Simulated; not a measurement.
# What HF and r²SCAN cost for C6H7OP

C6H7OP (SMILES C=Cc1coc(C)p1) has 15 atoms, and is taken here as neutral and with spin multiplicity 1. A run at the r²SCAN-D4/def2-SVP level (151 basis functions) took 2.2 s, on 4 threads of an Arm Neoverse V1. Every run below took under ten seconds.

Neighbour distances: C–P 1.72 to 1.79 Å, C–O 1.33 to 1.34 Å, C–C 1.33 to 1.49 Å, C–H 1.07 to 1.09 Å. Single points, run with an electronic-structure code. Hardware for each run: 4 threads of an Arm Neoverse V1.

| Method | Basis | Energy (hartree) | Wall time | Notes |
| --- | --- | --- | --- | --- |
| r²SCAN-D4 | def2-SVP (151 functions) | −648.85013 | 2.2 s | no search from other starts |
| HF | STO-3G (51 functions) | −639.20556 | 0.22 s |  |

No ratio is drawn from the two times, since the runs differ in settings.

The r²SCAN-D4/def2-SVP run was launched with `dft run input.yaml --threads 4 --pin off --max-ram 7830MiB --events-out events.jsonl --progress --plain --runs-dir runs`.

Times are wall-clock times, each measured once on a host shared with other jobs, which makes it rough. The program was a development build of December 2026, and later builds may differ in speed. Unless noted, its times include a search for a lower state from other starts. Results belong to these settings; their convergence is not shown here.
